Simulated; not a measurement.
# How long does r²SCAN take for PtPdF6?

The system is a crystal of composition PtPdF6. A run at the r²SCAN level (8 atoms, 4×4×4 k mesh) took 28 s, on 1 thread of an Intel Xeon Platinum 8488C (Sapphire Rapids). Every run below took under five minutes.

Starting cell: 8 atoms, space group R-3, edges of 5.568 Å, angles of 53.8°, 13.04 Å³ per atom. Relaxation of cell and atoms, run with an electronic-structure code. Further output: populations. Settings: plane waves to 420 eV with PAW; a 6×6×6 k mesh; spin-polarised. PBE took 2.3 min on 1 thread of an Arm Neoverse V1. Result: relaxed volume 13.99 Å³/atom, gap 0.80 eV, net moment 2.00 μB.

Another cell: 8 atoms, space group R-3, edges of 5.601 Å, angles of 53.6°, 13.20 Å³ per atom. Single point with forces, stress and fields on a grid, run with an electronic-structure code. Settings: plane waves to 500 eV with PAW; a 4×4×4 k mesh; spin-polarised. r²SCAN took 28 s on 1 thread of an Intel Xeon Platinum 8488C (Sapphire Rapids). Result: pressure 2.4 GPa, largest force 0.612 eV/Å, net moment 2.00 μB.

The forces show that the atoms are well away from equilibrium.

The r²SCAN run was launched with `dft run input.yaml --threads 1 --pin off --max-ram 2560MiB --backend cpu --events-out ev --progress --plain --runs-dir out`.

Times are wall-clock times, each measured once on a host shared with other jobs, which makes it rough. The program was a development build of December 2026, and later builds may differ in speed. With spin, its times can include a search for a lower state. Gaps are read on the k mesh, which can miss the band edges. Results belong to these settings; their convergence is not shown here.
